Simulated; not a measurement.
Timings for CH5BClGa: r²SCAN and PBE0

CH5BClGa has 9 atoms, and is taken here as neutral and with spin multiplicity 3, which need not be its ground state. A run at the PBE0/def2-TZVPD level (219 basis functions) finished in 17 s, on 2 threads of an Arm Neoverse V1. Every run below took under a minute.

Neighbour distances include: Ga–Cl 2.44 Å, B–Cl 2.01 Å, B–C 1.58 Å, C–H 1.10 Å. Single point, run with an electronic-structure code. Settings: def2-TZVPD (219 functions); unrestricted. PBE0 took 17 s on 2 threads of an Arm Neoverse V1. Result: energy −2450.48972 hartree.

Another geometry was used too. Neighbour distances include: Ga–Cl 2.29 Å, B–Cl 1.97 Å, B–C 1.61 Å, C–H 1.09 to 1.10 Å. Single point, computed with an electronic-structure code. Settings: def2-SVP (103 functions); unrestricted; no search from other starts. r²SCAN-D4 took 6.0 s on 2 threads of an Arm Neoverse V1. Result: energy −2450.40232 hartree.

The PBE0/def2-TZVPD run was launched with:
    dft run input.yaml --threads 2 --pin off --max-ram 4350MiB --events-out events.jsonl --progress --plain --runs-dir runs

Each time is the wall time of a single run on a host shared with other jobs, which makes it rough. The program was a development build of December 2026, and later builds may differ in speed. Unless noted, its times include a search for a lower state from other starts. The results hold for the settings shown, and need not be converged.
